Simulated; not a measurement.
FeSbO4: results and run times by method

The system is a crystal of composition FeSbO4. A run at the r²SCAN level (6 atoms, 8×8×12 k mesh) needed 55 s, on 1 thread of an Arm Neoverse V1. Every run below took under a minute.

Cell: 6 atoms, space group Cmmm, edges of 4.657, 4.657 and 3.075 Å, angles of 90°, 90° and 92°, 11.11 Å³ per atom. Single points with forces and stress, run with an electronic-structure code. Settings: an 8×8×12 k mesh; no spin polarisation. Hardware for each run: 1 thread of an Arm Neoverse V1.

Method  Basis        Gap (eV)  Pressure (GPa)  Largest force (eV/Å)  Wall time
PBE     PAW, 420 eV  none      −4.7            2.276                 20 s
r²SCAN  PAW, 500 eV  none      −12.8           1.819                 55 s

No cost ratio is given, since the runs differ in settings. The forces show that the atoms are well away from equilibrium.

The r²SCAN run was launched with:
    dft run input.yaml --threads 1 --pin off --max-ram 2560MiB --backend cpu --events-out ev --progress --plain --runs-dir out

Each time is the wall time of a single run on a shared host, where other jobs can slow it. The program was a development build of December 2026, and later builds may differ in speed. The results hold for the settings shown, and need not be converged.
